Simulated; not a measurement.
# Timings for CH3AlF2Se: HF and r²SCAN

CH3AlF2Se has 8 atoms, and is taken here as neutral and with spin multiplicity 1. A run at the r²SCAN-D4/def2-SVP level (107 basis functions) took 1.9 s, on 2 threads of an Arm Neoverse V2. Every run below took under ten seconds.

Neighbour distances include: C–Se 1.75 Å, Al–F 1.65 Å, Al–C 2.37 Å, Al–H 1.50 Å. Single points, computed with an electronic-structure code. Hardware for each run: 2 threads of an Arm Neoverse V2.

| Method | Basis | Energy (hartree) | HOMO–LUMO gap (eV) | Wall time | Notes |
| --- | --- | --- | --- | --- | --- |
| r²SCAN-D4 | def2-SVP (107 functions) | −2882.97231 | 1.11 | 1.9 s | no search from other starts |
| HF | STO-3G (45 functions) | −2847.78652 | – | 0.22 s |  |

No cost ratio is given, since the runs differ in settings.

The r²SCAN-D4/def2-SVP run was launched with `dft run input.yaml --threads 2 --pin off --max-ram 5220MiB --events-out events.jsonl --progress --plain --runs-dir runs`.

Times are wall-clock times, each measured once on a shared host, where other jobs can slow it. The times of the program are those of a development build of December 2026. Unless noted, its times include a search for a lower state from other starts. Results belong to these settings; their convergence is not shown here.
